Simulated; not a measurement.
# How long does CCSD(T) take for BSiH3SO?

BSiH3SO has 7 atoms, and is taken here as neutral and with spin multiplicity 1. A run at the CCSD(T)/def2-TZVPP level (188 basis functions) took 49 s, on 2 threads of an Arm Neoverse V2. Every run below took under a minute.

Neighbour distances: Si–S 1.94 Å, B–O 1.36 Å, O–H 0.96 Å, B–H 1.19 to 1.20 Å. No bond of normal length joins BH3O and SiS, which come within 2.79 Å. Single points, computed with an electronic-structure code. Settings: def2-TZVPP (188 functions). Each one ran with 2 threads of an Arm Neoverse V2.
- PBE-D4: 2.2 s; energy −789.22691 hartree
- r²SCAN-D4: 5.5 s; energy −789.55264 hartree
- B3LYP-D4: 2.7 s; energy −789.72226 hartree
- PBE0-D4: 3.2 s; energy −789.28683 hartree, HOMO–LUMO gap 5.52 eV
- ωB97M-V: 10 s; energy −789.59222 hartree
- CCSD(T) (12 frozen orbitals): 49 s; energy −788.55076 hartree, correlation energy −0.68181 hartree

At the same numerical settings on the same kind of machine, r²SCAN-D4 took about 2.5 times as long as PBE-D4, ωB97M-V about 4.5 times and CCSD(T) about 22 times.

The CCSD(T) run was launched with `dft run in.yaml --threads 2 --pin off --events-out ev --progress --plain --max-ram 4352MiB`.

Each time is the wall time of a single run on a shared host, where other jobs can slow it. The program was a development build of December 2026, and later builds may differ in speed. Unless noted, its times include a search for a lower state from other starts. The results hold for the settings shown, and need not be converged.
